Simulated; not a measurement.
# The cost of calculations on C4H6BrFSi

C4H6BrFSi (SMILES FC1(Br)C=CC[SiH2]1) has 13 atoms, and is taken here as neutral and with spin multiplicity 1. A run at the r²SCAN-D4/def2-SVP level (150 basis functions) needed 2.7 s, on 4 threads of an Arm Neoverse V1. Every run below took under ten seconds.

Neighbour distances include: C–Br 2.01 Å, Si–C 1.91 to 1.94 Å, C–F 1.37 Å, C–C 1.32 to 1.50 Å. Single points, run with an electronic-structure code. Each one ran with 4 threads of an Arm Neoverse V1.
- r²SCAN-D4 (def2-SVP, 150 functions; no search from other starts): 2.7 s; energy −3118.73725 hartree
- HF (STO-3G, 58 functions): 0.26 s; energy −3081.42152 hartree

No ratio is drawn from the two times, since the runs differ in settings.

The r²SCAN-D4/def2-SVP run was launched with `dft run input.yaml --threads 4 --pin off --max-ram 7830MiB --events-out events.jsonl --progress --plain --runs-dir runs`.

Each time is the wall time of a single run on a shared host, where other jobs can slow it. The program was a development build of December 2026, and later builds may differ in speed. Unless noted, its times include a search for a lower state from other starts. Results belong to these settings; their convergence is not shown here.
